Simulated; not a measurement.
CH7BSi: results and run times by method

CH7BSi (SMILES B[SiH2]C) has 10 atoms, and is taken here as neutral and with spin multiplicity 1. A run at the CCSD(T)/def2-TZVPP level (202 basis functions) took 36 s, on 2 threads of an Arm Neoverse V2. Every run below took under a minute.

Neighbour distances include: Si–C 1.88 Å, B–Si 2.01 Å, Si–H 1.50 Å, C–H 1.09 Å. Single points, run with an electronic-structure code. Each run used 2 threads of an Arm Neoverse V2.

Method     Basis                       Energy (hartree)  Correlation energy (hartree)  HOMO–LUMO gap (eV)  Dipole (D)  Wall time  Notes
BLYP-D4    def2-TZVPP (202 functions)  −356.61128        –                             3.62                –           1.8 s
revPBE-D4  def2-TZVPP (202 functions)  −356.58685        –                             3.64                –           1.9 s
B97M-V     def2-TZVPP (202 functions)  −356.59047        –                             4.11                –           8.0 s
r²SCAN-D4  def2-TZVPP (202 functions)  −356.57681        –                             4.17                0.75        4.5 s      also forces
HSE06-D4   def2-TZVPP (202 functions)  −356.42792        –                             5.01                –           2.1 s
LC-ωPBE    def2-TZVPP (202 functions)  −356.51727        –                             10.87               –           2.1 s
PBE0-D4    def2-TZVPP (202 functions)  −356.44021        –                             5.79                –           2.1 s
PBE-QIDH   def2-TZVPP (202 functions)  −356.34126        –                             –                   –           3.7 s      7 frozen orbitals
MP2        def2-QZVPP (394 functions)  −356.01117        −0.43564                      –                   –           17 s       7 frozen orbitals
RPA@PBE    def2-TZVPP (202 functions)  −356.30773        −0.77954                      –                   –           4.2 s      7 frozen orbitals
CCSD(T)    def2-TZVPP (202 functions)  −356.04021        −0.47697                      –                   –           36 s       7 frozen orbitals

On like hardware and at like settings, PBE-QIDH/def2-TZVPP took about 2.1 times as long as BLYP-D4/def2-TZVPP, RPA@PBE/def2-TZVPP about 2.4 times and CCSD(T)/def2-TZVPP about 21 times. No ratio to BLYP-D4/def2-TZVPP is drawn for r²SCAN-D4/def2-TZVPP or MP2/def2-QZVPP, since the runs differ in settings.

The CCSD(T)/def2-TZVPP run was launched with:
    dft run in.yaml --threads 2 --pin off --events-out ev --progress --plain --max-ram 4352MiB

Each time is the wall time of a single run on a host shared with other jobs, which makes it rough. The times of the program are those of a development build of December 2026. Unless noted, its times include a search for a lower state from other starts. Results belong to these settings; their convergence is not shown here.
